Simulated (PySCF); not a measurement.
# How long does PBE0 take for C8H9N?

C8H9N (SMILES [H]N=CC1C2CCC12C#C) has 18 atoms, and is taken here as neutral and with spin multiplicity 1. A TDDFT calculation at the PBE0/def2-SVPD level (252 basis functions) needed 59 s in PySCF, on 1 thread of an Arm Neoverse V2. Every run below took under a minute.

Neighbour distances: C–N 1.26 Å, C–C 1.20 to 1.54 Å, N–H 1.02 Å, C–H 1.05 to 1.10 Å. TDDFT calculations with polarisability, run with PySCF 2.14.0 (with in-house routines). Settings: density fitting. Each one ran with 1 thread of an Arm Neoverse V2.

| Method | Basis | Lowest singlet excitation (eV) | HOMO–LUMO gap (eV) | Wall time | Notes |
| --- | --- | --- | --- | --- | --- |
| PBE0 | def2-SVPD (252 functions) | 5.21 | 6.91 | 59 s | 6 singlets and 2 triplets; also fields on a grid |
| ωB97X-D | 3-21G (99 functions) | 5.27 | 10.81 | 9.5 s | 3 singlets; Tamm–Dancoff |

No cost ratio is given, since the runs differ in settings.

Times are wall-clock times, each measured once on a host shared with other jobs, which makes it rough. The results hold for the settings shown, and need not be converged.
